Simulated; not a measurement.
How long does CCSD(T) take for CHAlGaSi?

CHAlGaSi (SMILES [CH]1=[Si]2[Ga][Al]12) has 5 atoms, and is taken here as neutral and with spin multiplicity 2. A run at the CCSD(T)/def2-SVP level (87 basis functions) finished in 30 s, on 2 threads of an Arm Neoverse V1. Every run below took under five minutes.

Neighbour distances include: Ga–Si 2.66 Å, Ga–Al 2.70 Å, Al–Si 2.81 Å, Si–C 1.77 Å. Single points, computed with an electronic-structure code. Settings: unrestricted. Each run used 2 threads of an Arm Neoverse V1.

Method   Basis                       Energy (hartree)  Correlation energy (hartree)  Dipole (D)  Wall time  Notes
PBE0     def2-TZVPD (186 functions)  −2494.90796       –                             0.84        21 s       also forces
MP2      def2-TZVPP (177 functions)  −2493.00508       −0.50751                      –           79 s       20 frozen orbitals
CCSD(T)  def2-SVP (87 functions)     −2492.52414       −0.50583                      –           30 s       20 frozen orbitals

No ratio to PBE0/def2-TZVPD is drawn for MP2/def2-TZVPP or CCSD(T)/def2-SVP, since the runs differ in settings. ⟨S²⟩ of the unrestricted determinant reaches 1.37, against 0.75 for a pure spin state. The T1 diagnostic reaches 0.057, so coupled cluster is less dependable here than usual.

Another geometry was used too. Neighbour distances include: Ga–Si 2.60 Å, Ga–Al 2.79 Å, Al–Si 2.84 Å, Si–C 1.82 Å. Single point, computed with an electronic-structure code. Settings: def2-SVP (87 functions); unrestricted; no search from other starts. r²SCAN-D4 took 3.9 s on 2 threads of an Arm Neoverse V1. Result: energy −2494.88227 hartree.

The CCSD(T)/def2-SVP run was launched with:
    dft run input.yaml --threads 2 --pin off --max-ram 4350MiB --events-out events.jsonl --progress --plain --runs-dir runs

Times are wall-clock times, each measured once on a host shared with other jobs, which makes it rough. The times of the program are those of a development build of December 2026. Unless noted, its times include a search for a lower state from other starts. Results belong to these settings; their convergence is not shown here.
